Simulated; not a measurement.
# Timings for C3H7NOSi2: r²SCAN, CCSD(T) and more

C3H7NOSi2 (SMILES C=C[SiH2]O[SiH2]C#N) has 14 atoms, and is taken here as neutral and with spin multiplicity 1. A run at the CCSD(T)/def2-SVP level (141 basis functions) took 23 s, on 4 threads of an Arm Neoverse V1. Every run below took under a minute.

Neighbour distances include: Si–O 1.64 to 1.67 Å, Si–C 1.86 to 1.87 Å, C–N 1.16 Å, C–C 1.34 Å. Single points, run with an electronic-structure code. Hardware for each run: 4 threads of an Arm Neoverse V1.
- MP2 (def2-TZVPP, 337 functions; 15 frozen orbitals): 10 s; energy −826.19263 hartree, correlation energy −1.12718 hartree
- CCSD(T) (def2-SVP, 141 functions; 15 frozen orbitals): 23 s; energy −825.56360 hartree, correlation energy −1.00483 hartree

No ratio is drawn from the two times, since the runs differ in settings.

Another geometry was used too. Neighbour distances include: Si–O 1.61 to 1.63 Å, Si–C 1.87 to 1.88 Å, C–N 1.15 Å, C–C 1.32 Å. Single point, run with an electronic-structure code. Settings: def2-SVP (141 functions); no search from other starts. r²SCAN-D4 took 2.0 s on 4 threads of an Arm Neoverse V1. Result: energy −826.96638 hartree.

The CCSD(T)/def2-SVP run was launched with `dft run input.yaml --threads 4 --pin off --max-ram 7830MiB --events-out events.jsonl --progress --plain --runs-dir runs`.

Times are wall-clock times, each measured once on a host shared with other jobs, which makes it rough. The program was a development build of December 2026, and later builds may differ in speed. Unless noted, its times include a search for a lower state from other starts. The results hold for the settings shown, and need not be converged.
